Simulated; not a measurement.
# The cost of calculations on CH7AlGaNO

CH7AlGaNO has 12 atoms, and is taken here with a charge of −1 and with spin multiplicity 2. A run at the BHLYP/def2-TZVPD level (274 basis functions) needed 13 s, on 4 threads of an AMD EPYC 7B13 (Zen 3). Every run below took under a minute.

Neighbour distances include: Ga–Al 2.52 Å, Al–O 1.70 Å, Al–C 1.98 Å, C–N 1.48 Å. Single point, computed with an electronic-structure code. Settings: def2-TZVPD (274 functions); unrestricted. BHLYP took 13 s on 4 threads of an AMD EPYC 7B13 (Zen 3). Result: energy −2339.57523 hartree.

Another geometry was used too. Neighbour distances include: Ga–Al 2.51 Å, Al–O 1.72 Å, Al–C 1.94 Å, C–N 1.47 Å. The geometry need not be a minimum. Single point, run with an electronic-structure code. Settings: cc-pVTZ (265 functions); unrestricted. B3LYP5 took 13 s on 4 threads of an AMD EPYC 7B13 (Zen 3). Result: energy −2339.52215 hartree.

The BHLYP/def2-TZVPD run was launched with `dft run in.yaml --threads 4 --pin off --events-out ev --progress --plain --max-ram 10444MiB`.

Times are wall-clock times, each measured once on a shared host, where other jobs can slow it. The times of the program are those of a development build of December 2026. Unless noted, its times include a search for a lower state from other starts. The results hold for the settings shown, and need not be converged.
